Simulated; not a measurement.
# BeGa35N35 at 3 levels of theory: results, times and hardware

The system is a supercell of composition BeGa35N35 with a charge of −1 per cell. A run at the HSE06 level (71 atoms, 1×1×1 shifted k mesh) needed 84 s, on one NVIDIA H100 GPU and 4 threads of an AMD EPYC 7R13 (Zen 3), building on an earlier run. Every run below took under five minutes.

Cell: 71 atoms, edges of 9.656, 9.656 and 10.487 Å, angles of 90°, 90° and 120°, 11.93 Å³ per atom. Single points with forces, computed with an electronic-structure code. Settings: spin-polarised; total moment held. Each run used one NVIDIA H100 GPU and 4 threads of an AMD EPYC 7R13 (Zen 3).
- PBE (plane waves to 420 eV with PAW (an earlier set); 2×2×2 shifted mesh; started from an earlier run; also populations, field gradients and analysis of states): 26 s; gap 0.20 eV, largest force 0.255 eV/Å, net moment 1.00 μB
- r²SCAN (plane waves to 500 eV with PAW (an earlier set); 2×2×2 shifted mesh): 13 s; gap 0.50 eV, largest force 0.370 eV/Å, net moment 1.00 μB
- HSE06 (plane waves to 420 eV with PAW (an earlier set); 1×1×1 shifted mesh; started from an earlier run; also populations, field gradients and analysis of states): 84 s; gap 1.24 eV, largest force 0.321 eV/Å, net moment 1.00 μB

No ratio to PBE is drawn for r²SCAN or HSE06, since the runs differ in settings.

Each time is the wall time of a single run on a shared host, where other jobs can slow it. Other jobs may have used the GPU too. The times of the program are those of a development build of December 2026. With spin, its times can include a search for a lower state. Gaps lie between the cell's highest filled and lowest empty level on the k mesh. The 1×1×1 mesh is coarse, and a denser one would cost more. The results hold for the settings shown, and need not be converged.
